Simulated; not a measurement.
# Timings for CH6AlGaGe: HF and r²SCAN

CH6AlGaGe has 10 atoms, and is taken here as neutral and with spin multiplicity 1. A run at the r²SCAN-D4/def2-SVP level (126 basis functions) took 2.6 s, on 2 threads of an Arm Neoverse V2. Every run below took under ten seconds.

Neighbour distances include: Al–Ge 2.64 Å, Ge–C 1.98 Å, Ga–C 2.30 Å, Al–C 2.23 Å. Single points, run with an electronic-structure code. Each run used 2 threads of an Arm Neoverse V2.
- r²SCAN-D4 (def2-SVP, 126 functions; no search from other starts): 2.6 s; energy −4285.25356 hartree
- HF (STO-3G, 56 functions): 1.6 s; energy −4232.33900 hartree

No cost ratio is given, since the runs differ in settings.

The r²SCAN-D4/def2-SVP run was launched with `dft run input.yaml --threads 2 --pin off --max-ram 4350MiB --events-out events.jsonl --progress --plain --runs-dir runs`.

Times are wall-clock times, each measured once on a host shared with other jobs, which makes it rough. The program was a development build of December 2026, and later builds may differ in speed. Unless noted, its times include a search for a lower state from other starts. Results belong to these settings; their convergence is not shown here.
